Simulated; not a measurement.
# What r²SCAN and PBE0 cost for CH4F2GaS

CH4F2GaS (SMILES C[SH+][Ga]([F])[F]) has 9 atoms, and is taken here with a charge of +1 and with spin multiplicity 3, which need not be its ground state. A run at the PBE0/def2-TZVPD level (253 basis functions) finished in 25 s, on 2 threads of an Intel Xeon 6975P-C (Granite Rapids).

Neighbour distances include: Ga–S 2.33 Å, Ga–F 1.71 Å, C–S 1.83 Å, S–H 1.36 Å. Single point, run with an electronic-structure code. Settings: def2-TZVPD (253 functions); unrestricted. PBE0 took 25 s on 2 threads of an Intel Xeon 6975P-C (Granite Rapids). Result: energy −2562.33705 hartree.

Another geometry was used too. Neighbour distances include: Ga–S 2.43 Å, Ga–F 1.73 to 1.75 Å, C–S 1.82 Å, S–H 1.36 Å. Single point, run with an electronic-structure code. Settings: def2-SVP (112 functions); unrestricted; no search from other starts. r²SCAN-D4 took 2.5 s on 2 threads of an Intel Xeon 6975P-C (Granite Rapids). Result: energy −2562.16638 hartree.

The PBE0/def2-TZVPD run was launched with `dft run input.yaml --threads 2 --pin off --max-ram 4350MiB --events-out events.jsonl --progress --plain --runs-dir runs`.

Each time is the wall time of a single run on a shared host, where other jobs can slow it. The program was a development build of December 2026, and later builds may differ in speed. Unless noted, its times include a search for a lower state from other starts. The results hold for the settings shown, and need not be converged.
